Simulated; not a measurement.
# The cost of calculations on C2H2KS

C2H2KS (SMILES [CH2+][C]1=[S+][K-]1) has 6 atoms, and is taken here with a charge of +1 and with spin multiplicity 1. A run at the CCSD(T)/def2-TZVPP level (165 basis functions) needed 32 s, on 2 threads of an Arm Neoverse V2. Every run below took under a minute.

Neighbour distances include: K–S 3.30 Å, K–C 3.14 Å, C–S 1.57 Å, C–C 1.31 Å. Single points, computed with an electronic-structure code. Each run used 2 threads of an Arm Neoverse V2.

| Method | Basis | Energy (hartree) | Correlation energy (hartree) | HOMO–LUMO gap (eV) | Wall time | Notes |
| --- | --- | --- | --- | --- | --- | --- |
| PBE0 | def2-TZVPD (174 functions) | −1074.95566 | – | 4.61 | 4.5 s | also forces |
| CCSD(T) | def2-TZVPP (165 functions) | −1074.13605 | −0.70016 | – | 32 s | 12 frozen orbitals |

No cost ratio is given, since the runs differ in settings.

The CCSD(T)/def2-TZVPP run was launched with `dft run input.yaml --threads 2 --pin off --max-ram 4350MiB --events-out events.jsonl --progress --plain --runs-dir runs`.

Each time is the wall time of a single run on a shared host, where other jobs can slow it. The program was a development build of December 2026, and later builds may differ in speed. Unless noted, its times include a search for a lower state from other starts. The results hold for the settings shown, and need not be converged.
